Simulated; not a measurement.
# What HF and r²SCAN cost for C4H10Al

C4H10Al (SMILES CCC[CH2][AlH+]) has 15 atoms, and is taken here with a charge of +1 and with spin multiplicity 1. A run at the r²SCAN-D4/def2-SVP level (124 basis functions) finished in 2.2 s, on 2 threads of an Arm Neoverse V2.

Neighbour distances: Al–C 1.95 Å, C–C 1.53 to 1.55 Å, Al–H 1.52 Å, C–H 1.09 to 1.11 Å. Single points, computed with an electronic-structure code. Each one ran with 2 threads of an Arm Neoverse V2.

| Method | Basis | Energy (hartree) | Wall time | Notes |
| --- | --- | --- | --- | --- |
| r²SCAN-D4 | def2-SVP (124 functions) | −400.27654 | 2.2 s | no search from other starts |
| HF | STO-3G (39 functions) | −394.32439 | 0.16 s |  |

No cost ratio is given, since the runs differ in settings.

The r²SCAN-D4/def2-SVP run was launched with `dft run input.yaml --threads 2 --pin off --max-ram 4350MiB --events-out events.jsonl --progress --plain --runs-dir runs`.

Each time is the wall time of a single run on a shared host, where other jobs can slow it. The times of the program are those of a development build of December 2026. Unless noted, its times include a search for a lower state from other starts. Results belong to these settings; their convergence is not shown here.
